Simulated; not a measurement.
# AlSnSiH5ClF at 2 levels of theory: results, times and hardware

AlSnSiH5ClF has 10 atoms, and is taken here as neutral and with spin multiplicity 1. A run at the r²SCAN-D4/def2-SVP level (119 basis functions) needed 1.8 s, on 2 threads of an Intel Xeon 6975P-C (Granite Rapids). Every run below took under ten seconds.

Neighbour distances include: Sn–Cl 2.57 Å, Sn–Si 2.62 Å, Al–Sn 2.97 Å, Al–Cl 2.19 Å. Single points, computed with an electronic-structure code. Hardware for each run: 2 threads of an Intel Xeon 6975P-C (Granite Rapids).

| Method | Basis | Energy (hartree) | HOMO–LUMO gap (eV) | Wall time | Notes |
| --- | --- | --- | --- | --- | --- |
| r²SCAN-D4 | def2-SVP (119 functions) | −1308.94726 | 2.51 | 1.8 s | no search from other starts; core potential |
| HF | STO-3G (64 functions) | −7043.52458 | – | 0.68 s |  |

No cost ratio is given, since the runs differ in settings.

The r²SCAN-D4/def2-SVP run was launched with `dft run input.yaml --threads 2 --pin off --max-ram 4350MiB --events-out events.jsonl --progress --plain --runs-dir runs`.

Each time is the wall time of a single run on a host shared with other jobs, which makes it rough. The program was a development build of December 2026, and later builds may differ in speed. Unless noted, its times include a search for a lower state from other starts. Results belong to these settings; their convergence is not shown here.
